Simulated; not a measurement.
# Ga10As10H30: results and run times by method

Ga10As10H30 has 50 atoms, and is taken here as neutral and with spin multiplicity 3, which need not be its ground state. A run at the PBE0-D4/def2-TZVP level (1140 basis functions) finished in 69 s, on one NVIDIA H100 GPU and 11 threads of an AMD EPYC 7R13 (Zen 3). Every run below took under five minutes.

Neighbour distances: Ga–As 2.46 to 2.55 Å, As–H 1.53 Å, Ga–H 1.57 to 1.58 Å. Single points, computed with an electronic-structure code. Settings: def2-TZVP (1140 functions); unrestricted; no search from other starts; density fitting. Each run used one NVIDIA H100 GPU and 11 threads of an AMD EPYC 7R13 (Zen 3).

| Method | Energy (hartree) | Wall time | Notes |
| --- | --- | --- | --- |
| PBE-D4 | −41619.42781 | 17 s | started from an earlier run |
| PBE0-D4 | −41620.48937 | 69 s |  |

No cost ratio is given, since the runs differ in settings.

The PBE0-D4 run was launched with `dft run in.yaml --threads 11 --pin off --events-out ev --progress --plain --max-ram 110592MiB --backend cuda --devices 0, --max-vram 75GiB`.

Times are wall-clock times, each measured once on a shared host, where other jobs can slow it. The times of the program are those of a development build of December 2026. Results belong to these settings; their convergence is not shown here.
